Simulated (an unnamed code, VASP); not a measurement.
HfTiTe4 at 2 levels of theory: results, times and hardware

The system is a crystal of composition HfTiTe4. A relaxation of cell and atoms at the r²SCAN+rVV10 level (6 atoms, 6×6×6 k mesh) needed 2.1 h in VASP, with 1 MPI rank on an AMD EPYC (Zen 5).

Starting cell: 6 atoms, space group I422, edges of 5.675 Å, angles of 107.5°, 107.5° and 113.4°, 23.36 Å³ per atom. Relaxation of cell and atoms, computed with VASP 6.6.1. Settings: plane waves to 550 eV with PAW (Hf_pv, Te, Ti_sv); a 6×6×6 k mesh; no spin polarisation. r²SCAN+rVV10 took 2.1 h with 1 MPI rank on an AMD EPYC (Zen 5). Result: relaxed volume 24.17 Å³/atom, no gap.

The time of r²SCAN+rVV10 includes a first relaxation with PBE, which took 15 min.

Starting cell: 12 atoms, space group P1, edges of 5.692, 5.634 and 11.153 Å, angles of 107°, 107.4° and 114.3°, 22.75 Å³ per atom. Relaxation of cell and atoms, computed with the unnamed code. Settings: plane waves to 420 eV with PAW; a 4×4×4 k mesh; no spin polarisation. PBEsol on one NVIDIA H100 GPU and 2 threads of an AMD EPYC 7R13 (Zen 3). Result: relaxed volume 23.37 Å³/atom, no gap.

Each step of the r²SCAN+rVV10 run was launched with:
    mpirun -np 1 vasp_std > vasp.out

Times are wall-clock times, each measured once on a shared host, where other jobs can slow it. The unnamed code was a development build of December 2026. The results hold for the settings shown, and need not be converged.
